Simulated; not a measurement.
# The cost of calculations on CH3AlO2

CH3AlO2 has 7 atoms, and is taken here with a charge of −1 and with spin multiplicity 2. A run at the CCSD(T)/def2-SVPD level (114 basis functions) took 69 s, on 2 threads of an AMD EPYC (Zen 3).

Neighbour distances include: Al–O 1.84 Å, Al–C 2.25 Å, C–O 1.38 Å, Al–H 1.63 Å. Single points, run with an electronic-structure code. Settings: unrestricted. Hardware for each run: 2 threads of an AMD EPYC (Zen 3).

| Method | Basis | Energy (hartree) | Correlation energy (hartree) | Wall time | Notes |
| --- | --- | --- | --- | --- | --- |
| MP2 | def2-TZVPPD (216 functions) | −432.11738 | −0.71606 | 17 s | 8 frozen orbitals |
| CCSD(T) | def2-SVPD (114 functions) | −431.73684 | −0.63745 | 69 s | 8 frozen orbitals |

No ratio is drawn from the two times, since the runs differ in settings.

Another geometry was used too. Neighbour distances include: Al–O 1.80 Å, Al–C 2.17 Å, C–O 1.37 Å, Al–H 1.58 to 1.59 Å. Single point, computed with an electronic-structure code. Settings: def2-SVPD (114 functions); unrestricted; no search from other starts. r²SCAN-D4 took 7.8 s on 2 threads of an AMD EPYC (Zen 3). Result: energy −432.52082 hartree.

The CCSD(T)/def2-SVPD run was launched with `dft run input.yaml --threads 2 --pin off --max-ram 4350MiB --events-out events.jsonl --progress --plain --runs-dir runs`.

Each time is the wall time of a single run on a shared host, where other jobs can slow it. The program was a development build of December 2026, and later builds may differ in speed. Unless noted, its times include a search for a lower state from other starts. Results belong to these settings; their convergence is not shown here.
